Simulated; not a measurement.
# What LDA and CCSD(T) cost for B2N2H4Cl2F2

B2N2H4Cl2F2 (SMILES F[B-]1(Cl)[NH2+][B-](F)(Cl)[NH2+]1) has 12 atoms, and is taken here as neutral and with spin multiplicity 1. A run at the CCSD(T)/def2-SVP level (140 basis functions) needed 36 s, on 4 threads of an Arm Neoverse V1. Every run below took under a minute.

Neighbour distances: B–Cl 1.82 Å, B–F 1.36 Å, B–N 1.59 Å, N–H 1.01 Å. Single points, computed with an electronic-structure code. Each run used 4 threads of an Arm Neoverse V1.

| Method | Basis | Energy (hartree) | Correlation energy (hartree) | HOMO–LUMO gap (eV) | Dipole (D) | Wall time | Notes |
| --- | --- | --- | --- | --- | --- | --- | --- |
| LDA | def2-TZVPP (326 functions) | −1276.54110 | – | 6.84 | – | 3.0 s |  |
| revPBE-D4 | def2-TZVPP (326 functions) | −1281.95483 | – | 6.89 | – | 4.8 s |  |
| B97M-V | def2-TZVPP (326 functions) | −1281.91343 | – | 7.51 | – | 20 s |  |
| r²SCAN-D4 | def2-TZVPP (326 functions) | −1281.99059 | – | 7.87 | 0.81 | 13 s | also forces |
| BHLYP-D4 | def2-TZVPP (326 functions) | −1282.07438 | – | 11.01 | – | 9.5 s |  |
| HSE06-D4 | def2-TZVPP (326 functions) | −1281.51141 | – | 8.35 | – | 9.5 s |  |
| PBE0-D4 | def2-TZVPP (326 functions) | −1281.54435 | – | 9.12 | – | 9.0 s |  |
| PBE-QIDH | def2-TZVPP (326 functions) | −1281.33024 | – | – | – | 16 s | 16 frozen orbitals |
| MP2 | def2-TZVPP (326 functions) | −1280.50211 | −1.51567 | – | – | 11 s | 16 frozen orbitals |
| RPA@PBE | def2-TZVPP (326 functions) | −1281.25761 | −2.35740 | – | – | 16 s | 16 frozen orbitals |
| CCSD(T) | def2-SVP (140 functions) | −1279.48121 | −1.23356 | – | – | 36 s | 16 frozen orbitals |

With matching settings and hardware, PBE-QIDH/def2-TZVPP took about 5.4 times as long as LDA/def2-TZVPP, MP2/def2-TZVPP about 3.6 times and RPA@PBE/def2-TZVPP about 5.2 times. No ratio to LDA/def2-TZVPP is drawn for r²SCAN-D4/def2-TZVPP or CCSD(T)/def2-SVP, since the runs differ in settings.

The CCSD(T)/def2-SVP run was launched with `dft run in.yaml --threads 4 --pin off --events-out ev --progress --plain --max-ram 11315MiB`.

Times are wall-clock times, each measured once on a host shared with other jobs, which makes it rough. The times of the program are those of a development build of December 2026. Unless noted, its times include a search for a lower state from other starts. The results hold for the settings shown, and need not be converged.
